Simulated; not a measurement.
CH8BFNSi: results and run times by method

CH8BFNSi (SMILES [NH3+]BC[SiH2]F) has 13 atoms, and is taken here with a charge of +1 and with spin multiplicity 1. A run at the r²SCAN-D4/def2-SVP level (114 basis functions) took 3.9 s, on 2 threads of an AMD EPYC 7R43 (Zen 3). Every run below took under ten seconds.

Neighbour distances include: Si–F 1.63 Å, Si–C 1.97 Å, B–N 1.54 Å, B–C 1.51 Å. Single points, computed with an electronic-structure code. Each one ran with 2 threads of an AMD EPYC 7R43 (Zen 3).

Method     Basis                     Energy (hartree)  HOMO–LUMO gap (eV)  Wall time  Notes
r²SCAN-D4  def2-SVP (114 functions)  −511.28718        5.52                3.9 s      no search from other starts
HF         STO-3G (37 functions)     −503.71923        –                   0.51 s

No cost ratio is given, since the runs differ in settings.

The r²SCAN-D4/def2-SVP run was launched with:
    dft run input.yaml --threads 2 --pin off --max-ram 4350MiB --events-out events.jsonl --progress --plain --runs-dir runs

Each time is the wall time of a single run on a shared host, where other jobs can slow it. The times of the program are those of a development build of December 2026. Unless noted, its times include a search for a lower state from other starts. The results hold for the settings shown, and need not be converged.
